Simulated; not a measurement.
# InGa15N16 at 4 levels of theory: results, times and hardware

The system is a supercell of composition InGa15N16 with a charge of +1 per cell. A run at the HSE06 level (32 atoms, 1×1×1 shifted k mesh) finished in 2.3 min, on 8 threads of an Arm Neoverse V1, building on an earlier run. Every run below took under five minutes.

Cell: 32 atoms, edges of 6.437, 6.437 and 10.487 Å, angles of 90°, 90° and 120°, 11.76 Å³ per atom. Single points with forces, computed with an electronic-structure code. Settings: a 1×1×1 shifted k mesh; spin-polarised; total moment held. Each run used 8 threads of an Arm Neoverse V1.

| Method | Basis | Gap (eV) | Largest force (eV/Å) | Net moment (μB) | Wall time | Notes |
| --- | --- | --- | --- | --- | --- | --- |
| LDA | PAW (an earlier set), 420 eV | 0.09 | 0.065 | 1.00 | 6.7 s |  |
| PBE | PAW (an earlier set), 550 eV | 0.12 | 0.028 | 1.00 | 9.7 s |  |
| r²SCAN | PAW (an earlier set), 500 eV | 0.17 | 0.051 | 1.00 | 15 s |  |
| HSE06 | PAW (an earlier set), 420 eV | 0.72 | 0.192 | 1.00 | 2.3 min | started from an earlier run; also populations, field gradients and analysis of states |

No ratio to PBE is drawn for r²SCAN or HSE06, since the runs differ in settings. The gap is 0.63 eV wider with HSE06 than with LDA. At one k point in this cell, the results of HSE06 may be off.

The HSE06 run was launched with `dft run input.yaml --threads 8 --pin off --max-ram 19783MiB --backend cpu --events-out ev --progress --plain --runs-dir out`.

Times are wall-clock times, each measured once on a shared host, where other jobs can slow it. The program was a development build of December 2026, and later builds may differ in speed. With spin, its times can include a search for a lower state. Gaps lie between the cell's highest filled and lowest empty level on the k mesh. The 1×1×1 mesh is coarse, and a denser one would cost more. Results belong to these settings; their convergence is not shown here.
